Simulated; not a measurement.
Timings for InSb2As3: PBE and r²SCAN

The system is a crystal of composition InSb2As3. A run at the r²SCAN level (6 atoms, 12×12×4 k mesh) finished in 65 s, on 1 thread of an Intel Xeon Platinum 8488C (Sapphire Rapids). Every run below took under five minutes.

Cell: 6 atoms, space group P-3m1, edges of 4.114, 4.114 and 10.102 Å, angles of 90°, 90° and 120°, 24.68 Å³ per atom. Single points with forces and stress, run with an electronic-structure code. Settings: a 12×12×4 k mesh; no spin polarisation. Each run used 1 thread of an Intel Xeon Platinum 8488C (Sapphire Rapids).

Method  Basis        Gap (eV)  Pressure (GPa)  Largest force (eV/Å)  Wall time  Notes
PBE     PAW, 420 eV  none      0.0             0.001                 2.8 min    also bands on a path, DOS, Bader charges, populations and fields on a grid
r²SCAN  PAW, 500 eV  none      −1.7            0.033                 65 s

No ratio is drawn from the two times, since the runs differ in settings.

The r²SCAN run was launched with:
    dft run input.yaml --threads 1 --pin off --max-ram 2560MiB --backend cpu --events-out ev --progress --plain --runs-dir out

Times are wall-clock times, each measured once on a shared host, where other jobs can slow it. The program was a development build of December 2026, and later builds may differ in speed. The results hold for the settings shown, and need not be converged.
